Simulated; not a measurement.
# What PBE and HSE06 cost for LiTaS2

The system is a crystal of composition LiTaS2. A run at the HSE06 level (8 atoms, 6×6×2 k mesh) needed 68 s, on 4 threads of an Intel Xeon Platinum 8488C (Sapphire Rapids). Every run below took under five minutes.

Cell: 8 atoms, space group P6_3/mmc, edges of 3.348, 3.348 and 12.916 Å, angles of 90°, 90° and 120°, 15.67 Å³ per atom. Single points with forces, stress and bands on a path, run with an electronic-structure code. Settings: no spin polarisation. Hardware for each run: 4 threads of an Intel Xeon Platinum 8488C (Sapphire Rapids).

| Method | Basis | k mesh | Gap (eV) | Pressure (GPa) | Largest force (eV/Å) | Wall time | Notes |
| --- | --- | --- | --- | --- | --- | --- | --- |
| PBE | PAW, 420 eV | 12×12×2 | 0.73 | 1.2 | 0.123 | 3.2 s |  |
| r²SCAN | PAW, 500 eV | 12×12×2 | 0.86 | 0.0 | 0.000 | 4.2 s |  |
| HSE06 | PAW, 420 eV | 6×6×2 | 1.14 | −1.6 | 0.101 | 68 s | also fields on a grid |
| PBE0 | PAW, 420 eV | 6×6×2 | 1.77 | −1.6 | 0.083 | 73 s |  |

No ratio to PBE is drawn for r²SCAN, HSE06 or PBE0, since the runs differ in settings.

Starting cell: 8 atoms, space group P6_3/mmc, edges of 3.349, 3.349 and 12.888 Å, angles of 90°, 90° and 120°, 15.64 Å³ per atom. Relaxations of cell and atoms, computed with an electronic-structure code. Settings: no spin polarisation.

| Method | Basis | k mesh | Relaxed volume (Å³/atom) | Gap (eV) | Wall time | Hardware |
| --- | --- | --- | --- | --- | --- | --- |
| PBE-D3(BJ) | PAW, 420 eV | 12×12×2 | 15.01 | 0.75 | 49 s | 1 thread, Arm Neoverse V1 |
| r²SCAN | PAW, 500 eV | 9×9×2 | 15.67 | 0.97 | 48 s | 1 thread, Arm Neoverse V2 |

No cost ratio is given, since the runs differ in hardware and settings.

The HSE06 run was launched with `dft run input.yaml --threads 4 --pin off --max-ram 5529MiB --backend cpu --events-out ev --progress --plain --runs-dir out`.

Each time is the wall time of a single run on a host shared with other jobs, which makes it rough. The program was a development build of December 2026, and later builds may differ in speed. Gaps are read on the k mesh, which can miss the band edges. Results belong to these settings; their convergence is not shown here.
